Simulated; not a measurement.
# How long does PBE0 take for As2Se3?

As2Se3 has 5 atoms, and is taken here as neutral and with spin multiplicity 3, which need not be its ground state. A run at the PBE0-D4/def2-TZVPD level (279 basis functions) took 74 s, on 4 threads of an Arm Neoverse V2.

Neighbour distances: As–Se 2.29 to 2.47 Å, As–As 2.64 Å. Single points, run with an electronic-structure code. Settings: def2-TZVPD (279 functions); unrestricted; no search from other starts. Hardware for each run: 4 threads of an Arm Neoverse V2.

| Method | Energy (hartree) | Wall time | Notes |
| --- | --- | --- | --- |
| PBE-D4 | −11674.76960 | 17 s | started from an earlier run |
| r²SCAN-D4 | −11676.43945 | 40 s | started from an earlier run |
| PBE0-D4 | −11675.09535 | 74 s |  |

No ratio to PBE-D4 is drawn for r²SCAN-D4 or PBE0-D4, because of different settings or a start from an earlier run.

The PBE0-D4 run was launched with `dft run in.yaml --threads 4 --pin off --events-out ev --progress --plain --max-ram 4787MiB`.

Each time is the wall time of a single run on a shared host, where other jobs can slow it. The program was a development build of December 2026, and later builds may differ in speed. Results belong to these settings; their convergence is not shown here.
